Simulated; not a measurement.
# Timings for C5H12S: PBE, CCSD(T) and more

C5H12S has 18 atoms, and is taken here with a charge of +1 and with spin multiplicity 2. A run at the CCSD(T)/def2-TZVPP level (365 basis functions) finished in 1.8 min, on one NVIDIA H100 GPU and 2 threads of an AMD EPYC 7R13 (Zen 3). Every run below took under five minutes.

Neighbour distances: C–S 1.84 Å, C–C 1.52 to 1.53 Å, S–H 1.34 Å, C–H 1.09 to 1.10 Å. Single points, run with an electronic-structure code. Settings: unrestricted. Each one ran with one NVIDIA H100 GPU and 2 threads of an AMD EPYC 7R13 (Zen 3).

| Method | Basis | Energy (hartree) | Correlation energy (hartree) | Wall time | Notes |
| --- | --- | --- | --- | --- | --- |
| PBE-D4 | def2-TZVPP (365 functions) | −595.27463 | – | 8.0 s |  |
| r²SCAN-D4 | def2-TZVPP (365 functions) | −595.56961 | – | 8.5 s |  |
| B3LYP-D4 | def2-TZVPP (365 functions) | −595.76509 | – | 4.2 s |  |
| PBE0-D4 | def2-TZVPP (365 functions) | −595.34340 | – | 4.1 s |  |
| ωB97M-V | def2-TZVPP (365 functions) | −595.57023 | – | 8.5 s |  |
| B2PLYP | def2-TZVPP (365 functions) | −595.39199 | – | 7.0 s | 10 frozen orbitals |
| MP2 | def2-QZVPP (715 functions) | −594.77142 | −1.09431 | 12 s | 10 frozen orbitals |
| CCSD(T) | def2-TZVPP (365 functions) | −594.80463 | −1.14817 | 1.8 min | 10 frozen orbitals |

No ratio to PBE-D4/def2-TZVPP is drawn for the higher levels, because of different settings or searches for a lower state.

The CCSD(T)/def2-TZVPP run was launched with `dft run in.yaml --threads 2 --pin off --events-out ev --progress --plain --max-ram 31744MiB --backend cuda --devices 0, --max-vram 18GiB`.

Times are wall-clock times, each measured once on a host shared with other jobs, which makes it rough. Other jobs may have used the GPU too. The times of the program are those of a development build of December 2026. Unless noted, its times include a search for a lower state from other starts. Results belong to these settings; their convergence is not shown here.
